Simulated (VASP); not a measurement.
How long does r²SCAN take for Al6O7?

The system is a slab of composition Al6O7. A run at the r²SCAN level (13 atoms, 6×6×1 k mesh) needed 58 min in VASP, with 1 MPI rank on an AMD EPYC (Zen 5).

Cell: 13 atoms, edges of 4.809, 4.809 and 23.868 Å, angles of 90°, 90° and 120°. Single point with forces, stress and populations, run with VASP 6.6.1. Settings: plane waves to 520 eV with PAW (Al, O); a 6×6×1 k mesh; spin-polarised. PBE took 15 min with 1 MPI rank on an AMD EPYC (Zen 5). Result: no gap, largest force 0.843 eV/Å, net moment 0.52 μB.

The forces show that the atoms are well away from equilibrium.

Another structure of this composition: 13 atoms, edges of 4.759, 4.759 and 23.815 Å, angles of 90°, 90° and 120°. Single point with forces, stress and populations, computed with VASP 6.6.1. Settings: plane waves to 580 eV with PAW (Al, O); a 6×6×1 k mesh; spin-polarised. r²SCAN took 58 min with 1 MPI rank on an AMD EPYC (Zen 5). Result: no gap, largest force 0.881 eV/Å, net moment 0.94 μB.

The forces show that the atoms are well away from equilibrium. The time of r²SCAN includes a first step with PBE, which took 17 min.

Each step of the r²SCAN run was launched with:
    mpirun -np 1 vasp_std > vasp.out

Each time is the wall time of a single run on a host shared with other jobs, which makes it rough. Results belong to these settings; their convergence is not shown here.
